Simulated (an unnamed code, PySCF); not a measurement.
GeSiH3Cl3 at 14 levels of theory: results, times and hardware

GeSiH3Cl3 (SMILES Cl[Si](Cl)(Cl)[GeH3]) has 8 atoms, and is taken here as neutral and with spin multiplicity 1. A run at the CCSD(T)/def2-TZVPP level (258 basis functions) finished in 4.4 min in the unnamed code, on 4 threads of an Arm Neoverse V1.

Neighbour distances: Ge–Si 2.37 Å, Si–Cl 2.04 Å, Ge–H 1.53 Å. Single points, run with the unnamed code. Hardware for each run: 4 threads of an Arm Neoverse V1.

Method      Basis                       Energy (hartree)  Correlation energy (hartree)  HOMO–LUMO gap (eV)  Dipole (D)  Wall time  Notes
BLYP-D4     def2-TZVPP (258 functions)  −3749.16875       –                             5.95                –           2.9 s
revPBE-D4   def2-TZVPP (258 functions)  −3748.66121       –                             6.07                –           2.9 s
B97M-V      def2-TZVPP (258 functions)  −3748.30099       –                             6.78                –           13 s
r²SCAN-D4   def2-TZVPP (258 functions)  −3748.99462       –                             6.68                1.44        7.5 s      also forces
HSE06-D4    def2-TZVPP (258 functions)  −3748.25807       –                             7.37                –           6.5 s
PBE0-D4     def2-TZVPP (258 functions)  −3748.28774       –                             8.14                –           5.5 s
r²SCANh-D4  def2-TZVPP (258 functions)  −3748.98153       –                             7.42                –           9.5 s
B2PLYP      def2-TZVPP (258 functions)  −3748.23280       –                             –                   –           8.0 s      29 frozen orbitals
MP2         def2-QZVPP (459 functions)  −3746.12367       −1.27651                      –                   –           28 s       29 frozen orbitals
RPA@PBE     def2-TZVPP (258 functions)  −3746.22568       −1.54846                      –                   –           6.5 s      29 frozen orbitals
CCSD(T)     def2-TZVPP (258 functions)  −3745.80366       −1.04572                      –                   –           4.4 min    29 frozen orbitals

On like hardware and at like settings, B2PLYP/def2-TZVPP took about 2.8 times as long as BLYP-D4/def2-TZVPP, RPA@PBE/def2-TZVPP about 2.2 times and CCSD(T)/def2-TZVPP about 91 times. No ratio to BLYP-D4/def2-TZVPP is drawn for r²SCAN-D4/def2-TZVPP or MP2/def2-QZVPP, since the runs differ in settings.

Neighbour distances: Ge–Si 2.37 Å, Si–Cl 2.04 Å, Ge–H 1.53 Å. Single points, computed with PySCF 2.14.0. Each one ran with 1 thread of an Intel Xeon Platinum 8488C (Sapphire Rapids).

Method   Basis                     Energy (hartree)  Correlation energy (hartree)  HOMO–LUMO gap (eV)  Dipole (D)  Notes
BLYP     def2-SVP (119 functions)  −3748.28044       –                             6.15                1.23        also forces
HF       def2-SVP (119 functions)  −3743.91050       –                             14.51               1.76        also forces
PBE0     def2-SVP (119 functions)  −3747.43138       –                             8.36                1.56        also forces
CCSD(T)  6-31G* (110 functions)    −3745.09827       −0.76915                      –                   –           29 frozen orbitals

At the same numerical settings on the same kind of machine, PBE0/def2-SVP took about as long as BLYP/def2-SVP. No ratio to BLYP/def2-SVP is drawn for CCSD(T)/6-31G*, since the runs differ in settings.

The CCSD(T)/def2-TZVPP run was launched with:
    dft run in.yaml --threads 4 --pin off --events-out ev --progress --plain --max-ram 10444MiB

Each time is the wall time of a single run on a shared host, where other jobs can slow it. The unnamed code was a development build of December 2026, and later builds may differ in speed. Unless noted, its times include a search for a lower state from other starts. Results belong to these settings; their convergence is not shown here.
